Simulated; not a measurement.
# Timings for ScB: PBEsol and r²SCAN

The system is a crystal of composition ScB. A relaxation of cell and atoms at the r²SCAN level (4 atoms, 12×12×14 k mesh) finished in 3.6 min, on 1 thread of an Arm Neoverse V2. Every run below took under five minutes.

Starting cell: 4 atoms, space group Cmcm, edges of 5.033, 5.033 and 3.194 Å, angles of 90°, 90° and 138.4°, 13.42 Å³ per atom. Relaxation of cell and atoms, run with an electronic-structure code. Settings: plane waves to 500 eV with PAW; a 12×12×14 k mesh; no spin polarisation. r²SCAN took 3.6 min on 1 thread of an Arm Neoverse V2. Result: relaxed volume 13.44 Å³/atom, no gap.

Starting cell: 4 atoms, space group Cmcm, edges of 5.046, 5.046 and 3.160 Å, angles of 90°, 90° and 139.3°, 13.11 Å³ per atom. Relaxation of cell and atoms, run with an electronic-structure code. Settings: plane waves to 420 eV with PAW; a 12×12×14 k mesh; no spin polarisation. PBEsol took 91 s on 1 thread of an Intel Xeon Platinum 8259CL (Cascade Lake). Result: relaxed volume 13.09 Å³/atom, no gap.

The r²SCAN run was launched with `dft run input.yaml --threads 1 --pin off --max-ram 2560MiB --backend cpu --events-out ev --progress --plain --runs-dir out`.

Times are wall-clock times, each measured once on a shared host, where other jobs can slow it. The program was a development build of December 2026, and later builds may differ in speed. Results belong to these settings; their convergence is not shown here.
